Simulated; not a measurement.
Timings for Ga16As7P9: PBEsol and HSE06

The system is a periodic cell of composition Ga16As7P9. A run at the HSE06 level (64 atoms, 1×1×1 k mesh) needed 33 s, on one NVIDIA GB300 GPU and 8 threads of an Arm Neoverse V2. Every run below took under a minute.

Cell: 64 atoms, space group P1, edges of 11.067 Å, angles of 90°, 21.18 Å³ per atom. Single point with forces, populations and analysis of states, run with an electronic-structure code. Settings: plane waves to 420 eV with PAW; a 1×1×1 k mesh; no spin polarisation. HSE06 took 33 s on one NVIDIA GB300 GPU and 8 threads of an Arm Neoverse V2. Result: gap 2.05 eV, largest force 0.088 eV/Å.

Starting cell: 64 atoms, space group P1, edges of 11.072 Å, angles of 90°, 21.21 Å³ per atom. Relaxation of the atoms and part of the cell, computed with an electronic-structure code. Further output: populations. Settings: plane waves to 420 eV with PAW; a 1×1×1 shifted k mesh; no spin polarisation; symmetry off. PBEsol took 7.5 s on one NVIDIA GB300 GPU and 8 threads of an Arm Neoverse V2. Result: relaxed volume 21.18 Å³/atom, gap 1.59 eV.

The HSE06 run was launched with:
    dft run in.yaml --threads 8 --pin off --max-ram 118750MiB --runs-dir r --events-out ev --progress --plain --backend cuda --devices 0,

Each time is the wall time of a single run on a shared host, where other jobs can slow it. Other jobs may have used the GPU too. The program was a development build of December 2026, and later builds may differ in speed. Gaps are read on the k mesh, which can miss the band edges. Results belong to these settings; their convergence is not shown here.
